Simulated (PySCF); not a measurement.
# C5H7NOSi at 2 levels of theory: results, times and hardware

C5H7NOSi (SMILES O[SiH2]c1ccccn1) has 15 atoms, and is taken here as neutral and with spin multiplicity 1. An NMR calculation at the PBE0/pcSseg-1 level (178 basis functions) needed 32 s in PySCF, on 1 thread of an Arm Neoverse V1. Every run below took under a minute.

Neighbour distances include: Si–O 1.62 Å, Si–C 1.89 Å, C–N 1.32 to 1.33 Å, C–C 1.38 to 1.39 Å. NMR calculations with field gradients, run with PySCF 2.14.0 (with in-house routines). Settings: pcSseg-1 (178 functions); density fitting. Each one ran with 1 thread of an Arm Neoverse V1.
- BHandHLYP: 23 s; mean C shielding 38.5 ppm, mean H shielding 25.37 ppm, HOMO–LUMO gap 8.61 eV
- PBE0 (also fields on a grid): 32 s; mean C shielding 41.4 ppm, mean H shielding 25.13 ppm, HOMO–LUMO gap 6.44 eV

No ratio is drawn from the two times, since the runs differ in settings.

Each time is the wall time of a single run on a host shared with other jobs, which makes it rough. The results hold for the settings shown, and need not be converged.
